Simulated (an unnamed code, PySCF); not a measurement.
# What LDA and CCSD(T) cost for C2H5InS

C2H5InS (SMILES [CH3][In]1[CH2][S]1) has 9 atoms, and is taken here as neutral and with spin multiplicity 1. A run at the CCSD(T)/def2-TZVPP level (224 basis functions) needed 25 s in the unnamed code, on 4 threads of an Intel Xeon 6975P-C (Granite Rapids).

Neighbour distances: In–S 2.41 Å, In–C 2.10 to 2.11 Å, C–S 1.86 Å, C–H 1.09 Å. Single points, run with the unnamed code. Settings: core potential. Each one ran with 4 threads of an Intel Xeon 6975P-C (Granite Rapids).

| Method | Basis | Energy (hartree) | Correlation energy (hartree) | HOMO–LUMO gap (eV) | Dipole (D) | Wall time | Notes |
| --- | --- | --- | --- | --- | --- | --- | --- |
| LDA | def2-TZVPP (224 functions) | −665.13388 | – | 2.88 | – | 0.70 s |  |
| revPBE-D4 | def2-TZVPP (224 functions) | −667.54670 | – | 3.00 | – | 1.0 s |  |
| B97M-V | def2-TZVPP (224 functions) | −667.47195 | – | 3.11 | – | 3.4 s |  |
| r²SCAN-D4 | def2-TZVPP (224 functions) | −667.56661 | – | 3.37 | 4.16 | 2.1 s | also forces |
| CAM-B3LYP-D4 | def2-TZVPP (224 functions) | −667.50969 | – | 6.58 | – | 1.8 s |  |
| HSE06-D4 | def2-TZVPP (224 functions) | −667.32490 | – | 3.86 | – | 1.6 s |  |
| PBE0-D4 | def2-TZVPP (224 functions) | −667.33857 | – | 4.60 | – | 1.4 s |  |
| B2PLYP | def2-TZVPP (224 functions) | −667.15201 | – | – | – | 2.7 s | 11 frozen orbitals |
| MP2 | def2-QZVPP (416 functions) | −666.45391 | −1.04297 | – | – | 9.0 s | 11 frozen orbitals |
| RPA@PBE | def2-TZVPP (224 functions) | −666.62418 | −1.28348 | – | – | 3.7 s | 11 frozen orbitals |
| CCSD(T) | def2-TZVPP (224 functions) | −666.27317 | −0.87857 | – | – | 25 s | 11 frozen orbitals |

At the same numerical settings on the same kind of machine, B2PLYP/def2-TZVPP took about 2.7 times as long as revPBE-D4/def2-TZVPP, RPA@PBE/def2-TZVPP about 3.7 times and CCSD(T)/def2-TZVPP about 25 times. No ratio to revPBE-D4/def2-TZVPP is drawn for r²SCAN-D4/def2-TZVPP or MP2/def2-QZVPP, since the runs differ in settings.

Another geometry was used too. Neighbour distances: In–S 2.84 Å, In–C 2.38 to 2.58 Å, C–S 1.66 Å, C–H 1.09 Å. Single points with forces, run with PySCF 2.14.0. Hardware for each run: 1 thread of an Intel Xeon at 2.7 GHz.

| Method | Basis | Energy (hartree) | Correlation energy (hartree) | HOMO–LUMO gap (eV) | Dipole (D) | Notes |
| --- | --- | --- | --- | --- | --- | --- |
| BLYP | def2-SVP (97 functions) | −667.22684 | – | 1.98 | 1.46 | core potential |
| TPSS | 3-21G (72 functions) | −6191.91496 | – | 2.00 | 2.12 |  |
| HF | def2-SVP (97 functions) | −665.12877 | – | 7.69 | 1.62 | core potential |
| PBE0 | def2-SVP (97 functions) | −667.07486 | – | 3.43 | 1.66 | core potential |
| MP2 | def2-TZVP (179 functions) | −666.16847 | −0.80688 | – | – | 11 frozen orbitals; core potential |

The CCSD(T)/def2-TZVPP run was launched with `dft run in.yaml --threads 4 --pin off --events-out ev --progress --plain --max-ram 10444MiB`.

Each time is the wall time of a single run on a shared host, where other jobs can slow it. The unnamed code was a development build of December 2026, and later builds may differ in speed. Unless noted, its times include a search for a lower state from other starts. The results hold for the settings shown, and need not be converged.
